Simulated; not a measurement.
# GeSi2HF at 2 levels of theory: results, times and hardware

GeSi2HF (SMILES [F][Ge]#[Si][SiH]) has 5 atoms, and is taken here as neutral and with spin multiplicity 1. A run at the r²SCAN-D4/def2-SVP level (87 basis functions) finished in 1.6 s, on 2 threads of an Intel Xeon Platinum 8375C (Ice Lake). Every run below took under ten seconds.

Neighbour distances: Ge–Si 2.35 Å, Ge–F 1.89 Å, Si–Si 2.22 Å, Si–H 1.52 Å. Single points, computed with an electronic-structure code. Each run used 2 threads of an Intel Xeon Platinum 8375C (Ice Lake).
- r²SCAN-D4 (def2-SVP, 87 functions; no search from other starts): 1.6 s; energy −2755.73458 hartree, HOMO–LUMO gap 1.85 eV
- HF (STO-3G, 42 functions): 0.63 s; energy −2721.38534 hartree

No ratio is drawn from the two times, since the runs differ in settings.

The r²SCAN-D4/def2-SVP run was launched with `dft run input.yaml --threads 2 --pin off --max-ram 4350MiB --events-out events.jsonl --progress --plain --runs-dir runs`.

Times are wall-clock times, each measured once on a shared host, where other jobs can slow it. The times of the program are those of a development build of December 2026. Unless noted, its times include a search for a lower state from other starts. Results belong to these settings; their convergence is not shown here.
